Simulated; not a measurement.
# The cost of calculations on N4H13

N4H13 (SMILES N.N.N.[NH4+]) has 17 atoms, and is taken here with a charge of +1 and with spin multiplicity 1. A geometry optimisation at the PBE0-D4/def2-TZVP level (202 basis functions) needed 35 s, on 4 threads of an AMD EPYC 7R43 (Zen 3). Every run below took under a minute.

Neighbour distances at the start: N–H 1.03 to 1.08 Å. No bond of normal length joins NH3, NH3, NH3 and NH4, which come within 1.75 Å. Geometry optimisations, run with an electronic-structure code.
- PBE-D4 (def2-SVP, 121 functions): 27 s on 4 threads of an Intel Xeon at 2.5 GHz (Skylake/Cascade Lake); energy −226.21679 hartree
- HF (6-31G*, 86 functions): 31 s on 4 threads of an Intel Xeon at 2.5 GHz (Skylake/Cascade Lake); energy −225.18651 hartree
- PBE0-D4 (def2-TZVP, 202 functions): 35 s on 4 threads of an AMD EPYC 7R43 (Zen 3); energy −226.50490 hartree

No ratio to PBE-D4/def2-SVP is drawn for PBE0-D4/def2-TZVP, since the runs differ in hardware and settings.

The PBE0-D4/def2-TZVP run was launched with `dft run input.yaml --threads 4 --pin off --max-ram 10240MiB --backend cpu --events-out ev --progress --plain --runs-dir out`.

Times are wall-clock times, each measured once on a host shared with other jobs, which makes it rough. The times of the program are those of a development build of December 2026. Unless noted, its times include a search for a lower state from other starts. Results belong to these settings; their convergence is not shown here.
